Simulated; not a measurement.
# Timings for TiSiH4OI4: PBE, CCSD(T) and more

TiSiH4OI4 has 11 atoms, and is taken here as neutral and with spin multiplicity 1. A run at the CCSD(T)/def2-TZVPP level took 2.2 min, on one NVIDIA H100 GPU and 2 threads of an AMD EPYC 7R13 (Zen 3). Every run below took under five minutes.

Neighbour distances include: Ti–I 2.56 to 2.63 Å, Ti–O 2.23 Å, Si–O 1.72 Å, Si–H 1.48 to 1.49 Å. Single points, run with an electronic-structure code. Settings: def2-TZVPP; core potential.

| Method | Energy (hartree) | Dipole (D) | Wall time | Hardware | Notes |
| --- | --- | --- | --- | --- | --- |
| LDA | −2402.36978 | 3.21 | 3.9 s | 8 threads, Intel Xeon Platinum 8559C (Emerald Rapids) | also forces |
| PBE-D4 | −2407.28325 | 3.19 | 6.9 s | 8 threads, Intel Xeon Platinum 8559C (Emerald Rapids) | also forces |
| B97M-V | −2407.38572 | 3.14 | 18 s | 8 threads, Intel Xeon Platinum 8559C (Emerald Rapids) | also forces |
| r²SCAN-D4 | −2408.14740 | 3.39 | 9.7 s | 8 threads, Intel Xeon Platinum 8559C (Emerald Rapids) | also forces |
| B3LYP-D4 | −2408.20157 | 3.49 | 14 s | 8 threads, Intel Xeon Platinum 8559C (Emerald Rapids) | also forces |
| PBE0-D4 | −2407.41128 | 3.50 | 11 s | 8 threads, Intel Xeon Platinum 8559C (Emerald Rapids) | also forces |
| ωB97M-V | −2407.55865 | 3.67 | 22 s | 8 threads, Intel Xeon Platinum 8559C (Emerald Rapids) | also forces |
| PBE-QIDH | −2406.59560 | – | 24 s | 8 threads, Intel Xeon Platinum 8559C (Emerald Rapids) |  |
| MP2 | −2404.32647 | – | 15 s | 8 threads, Intel Xeon Platinum 8559C (Emerald Rapids) |  |
| CCSD(T) | −2404.28132 | – | 2.2 min | 1 × NVIDIA H100 + 2 threads, AMD EPYC 7R13 (Zen 3) |  |

On like hardware and at like settings, r²SCAN-D4 took about 1.4 times as long as PBE-D4, and ωB97M-V about 3.2 times. No ratio to PBE-D4 is drawn for PBE-QIDH, MP2 or CCSD(T), since the runs differ in hardware or settings.

The MP2 run was launched with `dft run input.yaml --threads 8 --pin off --max-ram 18432MiB --backend cpu --events-out ev --progress --plain --runs-dir out`.

Each time is the wall time of a single run on a shared host, where other jobs can slow it. Other jobs may have used the GPU too. The program was a development build of December 2026, and later builds may differ in speed. Unless noted, its times include a search for a lower state from other starts. Results belong to these settings; their convergence is not shown here.
